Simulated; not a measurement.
What PBE and PBE0 cost for CuH2S2

CuH2S2 has 5 atoms, and is taken here with a charge of +1 and with spin multiplicity 1. A run at the PBE0-D4/def2-TZVP level (131 basis functions) needed 1.6 s, on 4 threads of an Arm Neoverse V1. Every run below took under ten seconds.

Neighbour distances: Cu–S 2.12 Å, S–H 1.35 Å. Single points, run with an electronic-structure code. Settings: def2-TZVP (131 functions); no search from other starts. Hardware for each run: 4 threads of an Arm Neoverse V1.

Method     Energy (hartree)  HOMO–LUMO gap (eV)  Wall time  Notes
PBE-D4     −2437.27292       0.67                1.1 s      started from an earlier run
r²SCAN-D4  −2437.77860       0.79                3.0 s      started from an earlier run
PBE0-D4    −2437.29964       1.88                1.6 s

No ratio to PBE-D4 is drawn for r²SCAN-D4 or PBE0-D4, because of different settings or a start from an earlier run.

The PBE0-D4 run was launched with:
    dft run in.yaml --threads 4 --pin off --events-out ev --progress --plain --max-ram 3916MiB

Each time is the wall time of a single run on a shared host, where other jobs can slow it. The times of the program are those of a development build of December 2026. The results hold for the settings shown, and need not be converged.
